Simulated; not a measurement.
The cost of calculations on CHOS

CHOS has 4 atoms, and is taken here with a charge of −1 and with spin multiplicity 1. A run at the CCSD(T)/def2-TZVPPD level (145 basis functions) needed 7.0 s, on 2 threads of an Arm Neoverse V2. Every run below took under ten seconds.

Neighbour distances: S–O 1.80 Å, C–O 1.26 Å, C–H 1.13 Å. Single points, computed with an electronic-structure code. Settings: def2-TZVPPD (145 functions). Each run used 2 threads of an Arm Neoverse V2.

Method     Energy (hartree)  Correlation energy (hartree)  HOMO–LUMO gap (eV)  Wall time  Notes
PBE-D4     −511.81899        –                             –                   1.1 s
r²SCAN-D4  −512.01629        –                             –                   2.5 s
B3LYP-D4   −512.13321        –                             –                   1.4 s
PBE0-D4    −511.83633        –                             4.47                1.3 s
ωB97M-V    −512.05141        –                             –                   4.8 s
CCSD(T)    −511.42081        −0.61891                      –                   7.0 s      7 frozen orbitals

With matching settings and hardware, r²SCAN-D4 took about 2.3 times as long as PBE-D4, ωB97M-V about 4.5 times and CCSD(T) about 6.7 times.

The CCSD(T) run was launched with:
    dft run in.yaml --threads 2 --pin off --events-out ev --progress --plain --max-ram 4352MiB

Times are wall-clock times, each measured once on a shared host, where other jobs can slow it. The program was a development build of December 2026, and later builds may differ in speed. Unless noted, its times include a search for a lower state from other starts. Results belong to these settings; their convergence is not shown here.
